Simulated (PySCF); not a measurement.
C3H2NO: results and run times by method

C3H2NO (SMILES N#CC=C[O-]) has 7 atoms, and is taken here with a charge of −1 and with spin multiplicity 1. A TDDFT calculation at the B3LYP/def2-SVPD level (119 basis functions) needed 7.2 s in PySCF, on 1 thread of an Arm Neoverse V1. Every run below took under a minute.

Neighbour distances: C–O 1.24 Å, C–N 1.16 Å, C–C 1.38 to 1.39 Å, C–H 1.09 to 1.13 Å. TDDFT calculations with polarisability, run with PySCF 2.14.0 (with in-house routines). Settings: def2-SVPD (119 functions); density fitting. Hardware for each run: 1 thread of an Arm Neoverse V1.

Method     Lowest singlet excitation (eV)  HOMO–LUMO gap (eV)  Wall time  Notes
B3LYP      4.29                            5.33                7.2 s      6 singlets; Tamm–Dancoff
BHandHLYP  5.15                            8.07                6.2 s      1 singlet; continuum solvent, water
PBE0       4.48                            5.80                11 s       6 singlets and 2 triplets; also fields on a grid

No ratio to B3LYP is drawn for BHandHLYP or PBE0, since the runs differ in settings.

Times are wall-clock times, each measured once on a host shared with other jobs, which makes it rough. The results hold for the settings shown, and need not be converged.
